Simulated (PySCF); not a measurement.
How long does B97-2 take for C8H10O2?

C8H10O2 (SMILES CC(C)c1cc(C=O)co1) has 20 atoms, and is taken here as neutral and with spin multiplicity 1. An NMR calculation at the B97-2/def2-SVP level (190 basis functions) took 52 s in PySCF, on 1 thread of an Arm Neoverse N1. Every run below took under five minutes.

Neighbour distances: C–O 1.20 to 1.36 Å, C–C 1.36 to 1.53 Å, C–H 1.07 to 1.11 Å. NMR calculations, computed with PySCF 2.14.0 (with in-house routines). Settings: density fitting. Each one ran with 1 thread of an Arm Neoverse N1.

Method  Basis                     Mean C shielding (ppm)  Mean H shielding (ppm)  HOMO–LUMO gap (eV)  Wall time
KT2     6-31G* (160 functions)    104.2                   28.87                   3.68                66 s
B97-2   def2-SVP (190 functions)  97.0                    28.50                   5.34                52 s

No cost ratio is given, since the runs differ in settings.

Times are wall-clock times, each measured once on a host shared with other jobs, which makes it rough. The results hold for the settings shown, and need not be converged.
